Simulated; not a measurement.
# The cost of calculations on Li63GeO32

The system is a supercell of composition Li63GeO32 with a charge of +1 per cell. A run at the HSE06 level (96 atoms, 1×1×1 shifted k mesh) needed 3.4 min, on 7 threads of an Arm Neoverse V2. Every run below took under five minutes.

Starting cell: 96 atoms, edges of 9.160 Å, angles of 90°, 8.01 Å³ per atom. Relaxation of the atoms, run with an electronic-structure code. Further output: populations. Settings: plane waves to 420 eV with PAW; a 1×1×1 shifted k mesh; no spin polarisation; symmetry off. PBEsol took 73 s on 7 threads of an Arm Neoverse V2. Result: gap 2.82 eV.

Cell: 96 atoms, edges of 9.160 Å, angles of 90°, 8.01 Å³ per atom. Its atoms' positions may differ from those above. Single point with forces, populations and analysis of states, computed with an electronic-structure code. Settings: plane waves to 420 eV with PAW; a 1×1×1 shifted k mesh; no spin polarisation; symmetry off. HSE06 took 3.4 min on 7 threads of an Arm Neoverse V2. Result: gap 3.98 eV, largest force 0.415 eV/Å.

The HSE06 run was launched with `dft run in.yaml --threads 7 --pin off --max-ram 13300MiB --runs-dir r --events-out ev --progress --plain`.

Each time is the wall time of a single run on a shared host, where other jobs can slow it. The program was a development build of December 2026, and later builds may differ in speed. Gaps lie between the cell's highest filled and lowest empty level on the k mesh. The results hold for the settings shown, and need not be converged.
